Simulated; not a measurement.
# The cost of calculations on In2SiNH2

In2SiNH2 has 6 atoms, and is taken here with a charge of −1 and with spin multiplicity 1. A run at the CCSD(T)/def2-SVPD level (124 basis functions) needed 23 s, on 2 threads of an Intel Xeon Platinum 8259CL (Cascade Lake).

Neighbour distances: In–In 3.00 Å, In–N 2.21 Å, Si–N 1.60 Å, In–H 1.84 to 1.89 Å. Single points, run with an electronic-structure code. Settings: core potential. Each run used 2 threads of an Intel Xeon Platinum 8259CL (Cascade Lake).

| Method | Basis | Energy (hartree) | Correlation energy (hartree) | Wall time | Notes |
| --- | --- | --- | --- | --- | --- |
| MP2 | def2-TZVPPD (231 functions) | −723.90764 | −0.91568 | 13 s | 14 frozen orbitals |
| CCSD(T) | def2-SVPD (124 functions) | −723.34707 | −0.53072 | 23 s | 14 frozen orbitals |

No cost ratio is given, since the runs differ in settings.

The CCSD(T)/def2-SVPD run was launched with `dft run input.yaml --threads 2 --pin off --max-ram 4350MiB --events-out events.jsonl --progress --plain --runs-dir runs`.

Times are wall-clock times, each measured once on a host shared with other jobs, which makes it rough. The times of the program are those of a development build of December 2026. Unless noted, its times include a search for a lower state from other starts. Results belong to these settings; their convergence is not shown here.
